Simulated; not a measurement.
# CuSnSi2H2: results and run times by method

CuSnSi2H2 has 6 atoms, and is taken here as neutral and with spin multiplicity 2. A run at the CCSD(T)/def2-SVP level (103 basis functions) finished in 62 s, on 2 threads of an Intel Xeon 6975P-C (Granite Rapids). Every run below took under five minutes.

Neighbour distances include: Cu–Sn 2.58 Å, Sn–Si 2.54 Å, Cu–Si 2.26 to 2.46 Å, Si–Si 2.33 Å. Single points, computed with an electronic-structure code. Settings: unrestricted; core potential. Hardware for each run: 2 threads of an Intel Xeon 6975P-C (Granite Rapids).
- PBE0 (def2-TZVPD, 208 functions; also forces): 19 s; energy −2434.51870 hartree, dipole 1.77 D
- MP2 (def2-TZVPP, 226 functions; 19 frozen orbitals): 84 s; energy −2432.67359 hartree, correlation energy −1.42481 hartree
- CCSD(T) (def2-SVP, 103 functions; 19 frozen orbitals): 62 s; energy −2431.53724 hartree, correlation energy −0.72369 hartree

No ratio to PBE0/def2-TZVPD is drawn for MP2/def2-TZVPP or CCSD(T)/def2-SVP, since the runs differ in settings. ⟨S²⟩ of the unrestricted determinant reaches 1.10, against 0.75 for a pure spin state.

The CCSD(T)/def2-SVP run was launched with `dft run input.yaml --threads 2 --pin off --max-ram 4350MiB --events-out events.jsonl --progress --plain --runs-dir runs`.

Each time is the wall time of a single run on a host shared with other jobs, which makes it rough. The program was a development build of December 2026, and later builds may differ in speed. Unless noted, its times include a search for a lower state from other starts. The results hold for the settings shown, and need not be converged.
